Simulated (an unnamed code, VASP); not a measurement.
# TaC at 7 levels of theory: results, times and hardware

The system is a crystal of composition TaC. A relaxation of cell and atoms at the HSE06 level (2 atoms, 5×5×5 k mesh) took 22 s in the unnamed code, on 2 threads of an Arm Neoverse V1.

Starting cell: 2 atoms, space group Fm-3m, edges of 3.144 Å, angles of 60°, 10.99 Å³ per atom. Relaxations of cell and atoms, run with the unnamed code. Settings: no spin polarisation.

| Method | Basis | k mesh | Relaxed volume (Å³/atom) | Gap (eV) | Wall time | Hardware |
| --- | --- | --- | --- | --- | --- | --- |
| PBE | PAW, 420 eV | 10×10×10 | 11.20 | none | 2.9 s | 2 threads, Arm Neoverse V1 |
| r²SCAN | PAW, 500 eV | 16×16×16 | 11.11 | none | 9.1 s | 1 thread, Intel Xeon 6975P-C (Granite Rapids) |
| HF | PAW, 420 eV | 5×5×5 | 11.35 | none | 47 s | 2 threads, Arm Neoverse V1 |
| HSE06 | PAW, 420 eV | 5×5×5 | 11.00 | none | 22 s | 2 threads, Arm Neoverse V1 |
| PBE0 | PAW, 420 eV | 5×5×5 | 11.00 | none | 17 s | 2 threads, Arm Neoverse V2 |
| PBEsol0 | PAW, 420 eV | 5×5×5 | 10.83 | none | 29 s | 2 threads, Arm Neoverse V1 |

No ratio to PBE is drawn for the higher levels, since the runs differ in hardware or settings.

The cell is the same as at the start above. Single points, run with VASP 6.6.1. Settings: a 5×5×5 k mesh; no spin polarisation.

| Method | Basis | Gap (eV) | Pressure (GPa) | Hardware | Notes |
| --- | --- | --- | --- | --- | --- |
| PBE | PAW (C, Ta_pv), 600 eV | none | 7.3 | 1 MPI rank, Intel Xeon Platinum 8375C (Ice Lake) |  |
| r²SCAN | PAW (C, Ta_pv), 660 eV | none | 4.9 | 1 MPI rank, AMD EPYC 7R43 (Zen 3) | also fields on a grid |
| HF | PAW (C, Ta_pv), 520 eV | none | 7.7 | 1 MPI rank, Intel Xeon Platinum 8375C (Ice Lake) | also fields on a grid |
| PBE0 | PAW (C, Ta_pv), 520 eV | none | −0.2 | 1 MPI rank, AMD EPYC 9R14 (Zen 4) |  |

The cell is the same as above. Single points with forces and stress, run with the unnamed code. Settings: a 6×6×6 k mesh; no spin polarisation.

| Method | Basis | Gap (eV) | Pressure (GPa) | Wall time | Hardware | Notes |
| --- | --- | --- | --- | --- | --- | --- |
| PBEsol | PAW (an earlier set), 420 eV | none | −1.6 | 2.1 s | 2 threads, Intel Xeon at 2.3 GHz | also populations and field gradients |
| PBE0 | PAW, 420 eV | none | 0.5 | 8.1 s | 1 × NVIDIA H100 + 2 threads, AMD EPYC 7R13 (Zen 3) |  |

No cost ratio is given, since the runs differ in hardware and settings.

The HSE06 run was launched with `dft run input.yaml --threads 2 --pin off --max-ram 5632MiB --backend cpu --events-out ev --progress --plain --runs-dir out`.

Times are wall-clock times, each measured once on a shared host, where other jobs can slow it. Other jobs may have used the GPU too. The times of the unnamed code are those of a development build of December 2026. The 5×5×5 mesh is coarse, and a denser one would cost more. The results hold for the settings shown, and need not be converged.
